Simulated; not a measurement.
MgAlPNH2: results and run times by method

MgAlPNH2 (SMILES [NH]1[Al+][Mg][PH]1) has 6 atoms, and is taken here with a charge of +1 and with spin multiplicity 1. A run at the CCSD(T)/def2-TZVP level (149 basis functions) took 94 s, on 1 thread of an AMD EPYC (Zen 3). Every run below took under five minutes.

Neighbour distances include: Mg–P 2.59 Å, Mg–Al 2.96 Å, P–N 1.73 Å, Al–N 1.86 Å. Single points, computed with an electronic-structure code. Each run used 1 thread of an AMD EPYC (Zen 3).

Method   Basis                       Energy (hartree)  Correlation energy (hartree)  HOMO–LUMO gap (eV)  Wall time  Notes
PBE0     def2-TZVPD (176 functions)  −839.21538        –                             3.35                21 s       also forces
CCSD(T)  def2-TZVP (149 functions)   −838.35444        −0.65821                      –                   94 s       12 frozen orbitals

No cost ratio is given, since the runs differ in settings.

Another geometry was used too. Neighbour distances include: Mg–P 2.41 Å, Mg–Al 2.75 Å, P–N 1.72 Å, Al–N 1.80 Å. Single point, computed with an electronic-structure code. Settings: def2-SVP (78 functions); no search from other starts. r²SCAN-D4 took 7.0 s on 1 thread of an AMD EPYC (Zen 3). Result: energy −839.16657 hartree.

The CCSD(T)/def2-TZVP run was launched with:
    dft run input.yaml --threads 1 --pin off --max-ram 2610MiB --events-out events.jsonl --progress --plain --runs-dir runs

Each time is the wall time of a single run on a shared host, where other jobs can slow it. The program was a development build of December 2026, and later builds may differ in speed. Unless noted, its times include a search for a lower state from other starts. Results belong to these settings; their convergence is not shown here.
